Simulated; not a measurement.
# The cost of calculations on C5H10Si2

C5H10Si2 (SMILES C=C1CC(=C[SiH3])[SiH2]1) has 17 atoms, and is taken here as neutral and with spin multiplicity 1. A run at the r²SCAN-D4/def2-SVP level (156 basis functions) needed 2.6 s, on 4 threads of an Arm Neoverse V2.

Neighbour distances: Si–C 1.88 to 1.90 Å, C–C 1.32 to 1.52 Å, Si–H 1.46 to 1.47 Å, C–H 1.08 to 1.09 Å. Single points, run with an electronic-structure code. Each one ran with 4 threads of an Arm Neoverse V2.

| Method | Basis | Energy (hartree) | Wall time | Notes |
| --- | --- | --- | --- | --- |
| r²SCAN-D4 | def2-SVP (156 functions) | −774.95027 | 2.6 s | no search from other starts |
| HF | STO-3G (53 functions) | −763.98073 | 0.20 s |  |

No cost ratio is given, since the runs differ in settings.

The r²SCAN-D4/def2-SVP run was launched with `dft run input.yaml --threads 4 --pin off --max-ram 7830MiB --events-out events.jsonl --progress --plain --runs-dir runs`.

Each time is the wall time of a single run on a host shared with other jobs, which makes it rough. The program was a development build of December 2026, and later builds may differ in speed. Unless noted, its times include a search for a lower state from other starts. The results hold for the settings shown, and need not be converged.
